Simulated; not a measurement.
What PBE and CCSD(T) cost for C2H5BS

C2H5BS has 9 atoms, and is taken here as neutral and with spin multiplicity 1. A run at the CCSD(T)/def2-TZVPP level (205 basis functions) needed 65 s, on 2 threads of an Arm Neoverse V1. Every run below took under five minutes.

Neighbour distances: C–S 1.80 to 1.82 Å, B–S 2.21 Å, B–C 1.56 Å, C–H 1.09 Å. Single points, run with an electronic-structure code. Settings: def2-TZVPP (205 functions). Each run used 2 threads of an Arm Neoverse V1.

Method     Energy (hartree)  Correlation energy (hartree)  HOMO–LUMO gap (eV)  Wall time  Notes
PBE-D4     −501.87194        –                             –                   2.4 s
r²SCAN-D4  −502.09418        –                             –                   4.9 s
B3LYP-D4   −502.22509        –                             –                   2.9 s
PBE0-D4    −501.92066        –                             4.33                3.2 s
ωB97M-V    −502.11250        –                             –                   9.5 s
CCSD(T)    −501.47290        −0.68503                      –                   65 s       8 frozen orbitals

On like hardware and at like settings, r²SCAN-D4 took about 2.0 times as long as PBE-D4, ωB97M-V about 3.9 times and CCSD(T) about 27 times.

The CCSD(T) run was launched with:
    dft run in.yaml --threads 2 --pin off --events-out ev --progress --plain --max-ram 4352MiB

Each time is the wall time of a single run on a host shared with other jobs, which makes it rough. The program was a development build of December 2026, and later builds may differ in speed. Unless noted, its times include a search for a lower state from other starts. Results belong to these settings; their convergence is not shown here.
